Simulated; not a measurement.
# Timings for GeSiH5F: PBE, CCSD(T) and more

GeSiH5F has 8 atoms, and is taken here with a charge of +1 and with spin multiplicity 2. A run at the CCSD(T)/def2-TZVPP level (191 basis functions) needed 11 s, on one NVIDIA H100 GPU and 2 threads of an AMD EPYC 7R13 (Zen 3).

Neighbour distances: Ge–Si 2.38 Å, Ge–F 1.75 Å, Ge–H 1.54 Å, Si–H 1.48 to 1.49 Å. Single points, run with an electronic-structure code. Settings: unrestricted.

| Method | Basis | Energy (hartree) | Correlation energy (hartree) | Wall time | Hardware | Notes |
| --- | --- | --- | --- | --- | --- | --- |
| PBE-D4 | def2-TZVPP (191 functions) | −2468.48023 | – | 6.5 s | 2 threads, AMD EPYC 7R13 (Zen 3) |  |
| r²SCAN-D4 | def2-TZVPP (191 functions) | −2468.96363 | – | 13 s | 2 threads, AMD EPYC 7R13 (Zen 3) |  |
| B3LYP-D4 | def2-TZVPP (191 functions) | −2469.11947 | – | 8.0 s | 2 threads, AMD EPYC 7R13 (Zen 3) |  |
| PBE0-D4 | def2-TZVPP (191 functions) | −2468.55647 | – | 7.5 s | 2 threads, AMD EPYC 7R13 (Zen 3) |  |
| ωB97M-V | def2-TZVPP (191 functions) | −2468.85295 | – | 18 s | 2 threads, AMD EPYC 7R13 (Zen 3) |  |
| B2PLYP | def2-TZVPP (191 functions) | −2468.48843 | – | 14 s | 2 threads, AMD EPYC 7R13 (Zen 3) | 15 frozen orbitals |
| MP2 | def2-QZVPP (366 functions) | −2467.33090 | −0.90949 | 7.5 s | 1 × NVIDIA H100 + 2 threads, AMD EPYC 7R13 (Zen 3) | 15 frozen orbitals |
| CCSD(T) | def2-TZVPP (191 functions) | −2467.03417 | −0.66997 | 11 s | 1 × NVIDIA H100 + 2 threads, AMD EPYC 7R13 (Zen 3) | 15 frozen orbitals |

No ratio to PBE-D4/def2-TZVPP is drawn for the higher levels, because of different hardware or settings or searches for a lower state.

The CCSD(T)/def2-TZVPP run was launched with `dft run in.yaml --threads 2 --pin off --events-out ev --progress --plain --max-ram 32768MiB --backend cuda --devices 0, --max-vram 18GiB`.

Each time is the wall time of a single run on a shared host, where other jobs can slow it. Other jobs may have used the GPU too. The program was a development build of December 2026, and later builds may differ in speed. Unless noted, its times include a search for a lower state from other starts. Results belong to these settings; their convergence is not shown here.
